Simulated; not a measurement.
How long does HSE06 take for Li63LaO32?

The system is a supercell of composition Li63LaO32 with a charge of +1 per cell. A run at the HSE06 level (96 atoms, 1×1×1 shifted k mesh) needed 25 s, on one NVIDIA GB200 GPU and 8 threads of an Arm Neoverse V2. Every run below took under a minute.

Cell: 96 atoms, edges of 9.160 Å, angles of 90°, 8.01 Å³ per atom. Single point with forces, populations and analysis of states, computed with an electronic-structure code. Settings: plane waves to 420 eV with PAW; a 1×1×1 shifted k mesh; spin-polarised; symmetry off. HSE06 took 25 s on one NVIDIA GB200 GPU and 8 threads of an Arm Neoverse V2. Result: gap 1.19 eV, largest force 0.118 eV/Å, net moment 1.00 μB.

Starting cell: 96 atoms, edges of 9.160 Å, angles of 90°, 8.01 Å³ per atom. Its atoms' positions may differ from those above. Relaxation of the atoms, run with an electronic-structure code. Further output: populations. Settings: plane waves to 420 eV with PAW; a 1×1×1 shifted k mesh; spin-polarised; symmetry off. PBEsol took 5.3 s on one NVIDIA GB200 GPU and 8 threads of an Arm Neoverse V2. Result: gap 0.50 eV, net moment 1.00 μB.

The HSE06 run was launched with:
    dft run in.yaml --threads 8 --pin off --max-ram 118750MiB --runs-dir r --events-out ev --progress --plain --backend cuda --devices 0, --max-vram 170GiB

Each time is the wall time of a single run on a host shared with other jobs, which makes it rough. Other jobs may have used the GPU too. The times of the program are those of a development build of December 2026. With spin, its times can include a search for a lower state. Gaps lie between the cell's highest filled and lowest empty level on the k mesh. The results hold for the settings shown, and need not be converged.
